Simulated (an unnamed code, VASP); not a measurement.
# The cost of calculations on Cr11

The system is a slab of composition Cr11. A run at the r²SCAN level (11 atoms, 8×13×1 k mesh) finished in 53 min in VASP, with 1 MPI rank on an Intel Xeon.

Starting cell: 11 atoms, edges of 4.028, 2.466 and 27.627 Å, angles of 90°. Relaxation of the atoms, run with the unnamed code. Settings: plane waves to 420 eV with PAW (an earlier set); an 8×13×1 k mesh; no spin polarisation; PBE. Result: no gap.

Another structure of this composition: 11 atoms, edges of 4.004, 2.452 and 27.558 Å, angles of 90°. Single point with forces and stress, computed with VASP 6.6.1. Settings: plane waves to 440 eV with PAW (Cr_pv); an 8×13×1 k mesh; no spin polarisation. r²SCAN took 53 min with 1 MPI rank on an Intel Xeon. Result: no gap, largest force 1.496 eV/Å.

The forces show that the atoms are well away from equilibrium. The time of r²SCAN includes a first step with PBE, which took 20 min.

Each step of the r²SCAN run was launched with `mpirun -np 1 vasp_std > vasp.out`.

Each time is the wall time of a single run on a host shared with other jobs, which makes it rough. The unnamed code was a development build of December 2026. Results belong to these settings; their convergence is not shown here.
